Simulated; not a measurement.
W32CSe64: results and run times by method

The system is a supercell of composition W32CSe64. A run at the HSE06 level (97 atoms, 1×1×1 shifted k mesh) needed 76 s, on one NVIDIA H100 GPU and 4 threads of an AMD EPYC 7R13 (Zen 3), building on an earlier run. Every run below took under five minutes.

Cell: 97 atoms, edges of 13.000, 13.000 and 12.826 Å, angles of 90°, 90° and 120°, 19.35 Å³ per atom. Single points with forces, computed with an electronic-structure code. Settings: no spin polarisation. Hardware for each run: one NVIDIA H100 GPU and 4 threads of an AMD EPYC 7R13 (Zen 3).

Method  Basis                         k mesh         Gap (eV)  Largest force (eV/Å)  Wall time  Notes
PBE     PAW (an earlier set), 420 eV  2×2×2 shifted  0.48      0.097                 32 s       started from an earlier run; also populations and analysis of states
r²SCAN  PAW (an earlier set), 500 eV  1×1×1 shifted  0.61      0.408                 6.7 s
HSE06   PAW (an earlier set), 420 eV  1×1×1 shifted  0.98      0.590                 76 s       started from an earlier run; also populations and analysis of states

No ratio to PBE is drawn for r²SCAN or HSE06, since the runs differ in settings.

Each time is the wall time of a single run on a host shared with other jobs, which makes it rough. Other jobs may have used the GPU too. The program was a development build of December 2026, and later builds may differ in speed. Gaps lie between the cell's highest filled and lowest empty level on the k mesh. Results belong to these settings; their convergence is not shown here.
